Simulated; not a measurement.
# How long does r²SCAN take for RuTe2?

The system is a crystal of composition RuTe2. A run at the r²SCAN level (3 atoms, 10×10×6 k mesh) needed 55 s, on 2 threads of an Arm Neoverse V2. Every run below took under a minute.

Cell: 3 atoms, space group P-3m1, edges of 3.853, 3.853 and 5.765 Å, angles of 90°, 90° and 120°, 24.71 Å³ per atom. Single points with forces and stress, run with an electronic-structure code. Settings: a 10×10×6 k mesh. Each one ran with 2 threads of an Arm Neoverse V2.
- PBE (plane waves to 420 eV with PAW; no spin polarisation): 3.0 s; no gap, pressure 0.0 GPa, largest force 0.002 eV/Å
- r²SCAN (plane waves to 500 eV with PAW; spin-polarised; also populations and fields on a grid): 55 s; no gap, pressure −1.3 GPa, largest force 0.169 eV/Å

No cost ratio is given, since the runs differ in settings.

The r²SCAN run was launched with `dft run input.yaml --threads 2 --pin off --max-ram 2662MiB --backend cpu --events-out ev --progress --plain --runs-dir out`.

Times are wall-clock times, each measured once on a host shared with other jobs, which makes it rough. The program was a development build of December 2026, and later builds may differ in speed. With spin, its times can include a search for a lower state. Some runs may not have reached the lowest state. The results hold for the settings shown, and need not be converged.
